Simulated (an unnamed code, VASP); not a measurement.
What PBE and HSE06 cost for Cu2Se

The system is a crystal of composition Cu2Se. A run at the HSE06 level (3 atoms, 6×6×6 k mesh) needed 80 s in the unnamed code, on 4 threads of an Intel Xeon Platinum 8259CL (Cascade Lake).

Cell: 3 atoms, space group F-43m, edges of 4.058 Å, angles of 60°, 15.75 Å³ per atom. Single points with forces and stress, run with the unnamed code. Settings: a 6×6×6 k mesh; no spin polarisation.

Method  Basis        Gap (eV)  Pressure (GPa)  Wall time  Hardware                                              Notes
PBE     PAW, 420 eV  none      3.3             1.3 s      4 threads, Arm Neoverse N1
r²SCAN  PAW, 500 eV  none      0.1             3.5 s      2 threads, Arm Neoverse V1
HSE06   PAW, 420 eV  none      2.0             80 s       4 threads, Intel Xeon Platinum 8259CL (Cascade Lake)  also bands on a path
PBE0    PAW, 420 eV  none      1.9             48 s       2 threads, Arm Neoverse V1                            also fields on a grid

No ratio to PBE is drawn for r²SCAN, HSE06 or PBE0, since the runs differ in hardware and settings.

Another cell: 3 atoms, space group F-43m, edges of 4.130 Å, angles of 60°, 16.60 Å³ per atom. Single points, run with VASP 6.6.1. Settings: plane waves to 520 eV with PAW (Cu, Se); no spin polarisation.

Method  k mesh  Gap (eV)  Pressure (GPa)  Notes
PBE     8×8×8   none      −1.3            also fields on a grid
HF      6×6×6   6.79      10.3
PBE0    6×6×6   none      −2.8

Starting cell: 3 atoms, space group F-43m, edges of 4.058 Å, angles of 60°, 15.75 Å³ per atom. Relaxation of cell and atoms, computed with the unnamed code. Settings: plane waves to 420 eV with PAW; a 6×6×6 k mesh; no spin polarisation. HSE06 took 2.4 min on 2 threads of an Arm Neoverse V1. Result: relaxed volume 16.10 Å³/atom, no gap.

Starting cell: 3 atoms, space group F-43m, edges of 4.103 Å, angles of 60°, 16.29 Å³ per atom. Relaxations of cell and atoms, run with the unnamed code. Settings: no spin polarisation.

Method      Basis        k mesh    Relaxed volume (Å³/atom)  Gap (eV)  Wall time  Hardware
PBE-D3(BJ)  PAW, 420 eV  12×12×12  15.45                     none      68 s       1 thread, Arm Neoverse V1
r²SCAN      PAW, 500 eV  8×8×8     15.75                     none      25 s       2 threads, Arm Neoverse V1

No ratio is drawn from the two times, since the runs differ in hardware and settings.

The HSE06 (single point) run was launched with:
    dft run input.yaml --threads 4 --pin off --max-ram 4608MiB --backend cpu --events-out ev --progress --plain --runs-dir out

Each time is the wall time of a single run on a host shared with other jobs, which makes it rough. The times of the unnamed code are those of a development build of December 2026. Gaps are read on the k mesh, which can miss the band edges. The results hold for the settings shown, and need not be converged.
